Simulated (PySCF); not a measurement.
# Timings for C2H9NO3Si3: ωB97X-D and PBE0

C2H9NO3Si3 (SMILES CN=C[SiH]1O[SiH2]O[SiH2]O1) has 18 atoms, and is taken here as neutral and with spin multiplicity 1. An NMR calculation at the PBE0/pcSseg-1 level (219 basis functions) took 78 s in PySCF, on 1 thread of an Arm Neoverse N1.

Neighbour distances include: Si–O 1.66 to 1.67 Å, Si–C 1.87 Å, C–N 1.27 to 1.43 Å, Si–H 1.48 to 1.49 Å. NMR calculations, computed with PySCF 2.14.0 (with in-house routines). Settings: pcSseg-1 (219 functions); density fitting. Hardware for each run: 1 thread of an Arm Neoverse N1.

| Method | Mean C shielding (ppm) | Mean H shielding (ppm) | HOMO–LUMO gap (eV) | Wall time | Notes |
| --- | --- | --- | --- | --- | --- |
| PBE0 | 65.1 | 26.17 | 6.32 | 78 s | continuum solvent, chloroform; also field gradients |
| ωB97X-D | 65.9 | 26.42 | 10.05 | 96 s |  |

No ratio is drawn from the two times, since the runs differ in settings.

Each time is the wall time of a single run on a host shared with other jobs, which makes it rough. Results belong to these settings; their convergence is not shown here.
